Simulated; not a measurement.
# C5H5BN2 at 3 levels of theory: results, times and hardware

C5H5BN2 (SMILES Bc1c[nH]cc1C#N) has 13 atoms, and is taken here as neutral and with spin multiplicity 1. A run at the CCSD(T)/def2-SVP level (137 basis functions) needed 15 s, on 2 threads of an Intel Xeon 6975P-C (Granite Rapids). Every run below took under a minute.

Neighbour distances include: C–N 1.17 to 1.38 Å, C–C 1.39 to 1.46 Å, B–C 1.53 Å, N–H 1.02 Å. Single points, computed with an electronic-structure code. Hardware for each run: 2 threads of an Intel Xeon 6975P-C (Granite Rapids).

| Method | Basis | Energy (hartree) | Correlation energy (hartree) | Wall time | Notes |
| --- | --- | --- | --- | --- | --- |
| MP2 | def2-TZVPP (318 functions) | −327.18954 | −1.26653 | 13 s | 8 frozen orbitals |
| CCSD(T) | def2-SVP (137 functions) | −326.69059 | −1.12912 | 15 s | 8 frozen orbitals |

No ratio is drawn from the two times, since the runs differ in settings.

Another geometry was used too. Neighbour distances include: C–N 1.15 to 1.36 Å, C–C 1.37 to 1.44 Å, B–C 1.53 Å, N–H 1.01 Å. Single point, run with an electronic-structure code. Settings: def2-SVP (137 functions); no search from other starts. r²SCAN-D4 took 1.6 s on 2 threads of an Intel Xeon 6975P-C (Granite Rapids). Result: energy −327.42625 hartree, HOMO–LUMO gap 3.99 eV.

The CCSD(T)/def2-SVP run was launched with `dft run input.yaml --threads 2 --pin off --max-ram 5220MiB --events-out events.jsonl --progress --plain --runs-dir runs`.

Each time is the wall time of a single run on a host shared with other jobs, which makes it rough. The program was a development build of December 2026, and later builds may differ in speed. Unless noted, its times include a search for a lower state from other starts. Results belong to these settings; their convergence is not shown here.
